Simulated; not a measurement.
# What r²SCAN and PBE0 cost for CCuFSn

CCuFSn (SMILES F[C]1=[Sn+][Cu-]1) has 4 atoms, and is taken here as neutral and with spin multiplicity 3, which need not be its ground state. A run at the PBE0/def2-TZVPD level (181 basis functions) finished in 23 s, on 1 thread of an Intel Xeon 6975P-C (Granite Rapids). Every run below took under a minute.

Neighbour distances: Cu–Sn 2.53 Å, Sn–C 2.03 Å, Cu–C 1.90 Å, C–F 1.32 Å. Single point, computed with an electronic-structure code. Settings: def2-TZVPD (181 functions); unrestricted; core potential. PBE0 took 23 s on 1 thread of an Intel Xeon 6975P-C (Granite Rapids). Result: energy −1992.33832 hartree.

Another geometry was used too. Neighbour distances: Cu–Sn 2.59 Å, Sn–C 1.96 Å, Cu–C 2.00 Å, C–F 1.36 Å. Single point, computed with an electronic-structure code. Settings: def2-SVP (85 functions); unrestricted; no search from other starts; core potential. r²SCAN-D4 took 4.5 s on 1 thread of an Intel Xeon 6975P-C (Granite Rapids). Result: energy −1992.29761 hartree.

The PBE0/def2-TZVPD run was launched with `dft run input.yaml --threads 1 --pin off --max-ram 2610MiB --events-out events.jsonl --progress --plain --runs-dir runs`.

Each time is the wall time of a single run on a host shared with other jobs, which makes it rough. The times of the program are those of a development build of December 2026. Unless noted, its times include a search for a lower state from other starts. Results belong to these settings; their convergence is not shown here.
